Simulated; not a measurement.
# What PBE and CCSDT(Q) cost for CH6Si

CH6Si has 8 atoms, and is taken here as neutral and with spin multiplicity 1. A run at the CCSDT(Q)/cc-pVDZ level (62 basis functions) took 48 s, on 1 thread of an Arm Neoverse V2. Every run below took under a minute.

Neighbour distances: Si–H 1.44 to 1.53 Å, C–H 1.09 Å. No bond of normal length joins CH3 and SiH3, which come within 1.76 Å. The geometry need not be a minimum. Single points, computed with an electronic-structure code. Each one ran with 1 thread of an Arm Neoverse V2.

| Method | Basis | Energy (hartree) | Correlation energy (hartree) | Dipole (D) | Wall time | Notes |
| --- | --- | --- | --- | --- | --- | --- |
| PBE | cc-pVDZ (62 functions) | −330.82450 | – | – | 8.0 s | unrestricted |
| r²SCAN | cc-pVDZ (62 functions) | −330.98919 | – | 1.22 | 12 s | unrestricted; also forces |
| HF | cc-pVDZ (62 functions) | −330.15135 | – | – | 1.8 s | unrestricted |
| B3LYP | cc-pVDZ (62 functions) | −331.07141 | – | – | 6.5 s | unrestricted |
| r²SCANh | cc-pVDZ (62 functions) | −330.98638 | – | – | 11 s | unrestricted |
| ωB97X-V | cc-pVDZ (62 functions) | −330.97362 | – | – | 22 s | unrestricted |
| B2PLYP | cc-pVDZ (62 functions) | −330.85313 | – | – | 7.5 s | 6 frozen orbitals; unrestricted |
| MP2 | 6-31G* (46 functions) | −330.31479 | −0.18681 | – | 1.1 s | 6 frozen orbitals; unrestricted; also forces |
| RPA@PBE | cc-pVDZ (62 functions) | −330.60477 | −0.49706 | – | 9.0 s | 6 frozen orbitals; unrestricted |
| SC-NEVPT2(2,2) | cc-pVDZ (62 functions) | −330.39155 | – | – | 0.99 s | frozen core |
| CCSD(T) | cc-pVDZ (62 functions) | −330.44083 | −0.28948 | – | 19 s | 6 frozen orbitals; unrestricted; also forces |
| CCSDT(Q) | cc-pVDZ (62 functions) | −330.44763 | −0.36304 | – | 48 s | 6 frozen orbitals |

No ratio to PBE/cc-pVDZ is drawn for the higher levels, because of different settings or searches for a lower state. ⟨S²⟩ of the unrestricted determinant reaches 0.96, against 0.00 for a pure spin state.

The CCSDT(Q)/cc-pVDZ run was launched with `dft run in.yaml --threads 1 --pin off --events-out ev --progress --plain --max-ram 2393MiB`.

Each time is the wall time of a single run on a host shared with other jobs, which makes it rough. The times of the program are those of a development build of December 2026. Unless noted, its times include a search for a lower state from other starts. The results hold for the settings shown, and need not be converged.
